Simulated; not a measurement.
# How long does r²SCAN take for In2SiNH2F?

In2SiNH2F has 7 atoms, and is taken here as neutral and with spin multiplicity 1. A run at the r²SCAN-D4/def2-SVP level (108 basis functions) took 1.9 s, on 2 threads of an Intel Xeon 6975P-C (Granite Rapids). Every run below took under ten seconds.

Neighbour distances: In–F 2.30 Å, Si–N 1.57 Å, Si–H 1.46 Å. No bond of normal length joins InF, In, SiNH and H, which come within 2.49 Å. Single points, computed with an electronic-structure code. Each one ran with 2 threads of an Intel Xeon 6975P-C (Granite Rapids).

| Method | Basis | Energy (hartree) | HOMO–LUMO gap (eV) | Wall time | Notes |
| --- | --- | --- | --- | --- | --- |
| r²SCAN-D4 | def2-SVP (108 functions) | −825.33815 | 2.83 | 1.9 s | no search from other starts; core potential |
| HF | STO-3G (75 functions) | −11803.95921 | – | 2.0 s |  |

No cost ratio is given, since the runs differ in settings.

The r²SCAN-D4/def2-SVP run was launched with `dft run input.yaml --threads 2 --pin off --max-ram 4350MiB --events-out events.jsonl --progress --plain --runs-dir runs`.

Times are wall-clock times, each measured once on a host shared with other jobs, which makes it rough. The times of the program are those of a development build of December 2026. Unless noted, its times include a search for a lower state from other starts. The results hold for the settings shown, and need not be converged.
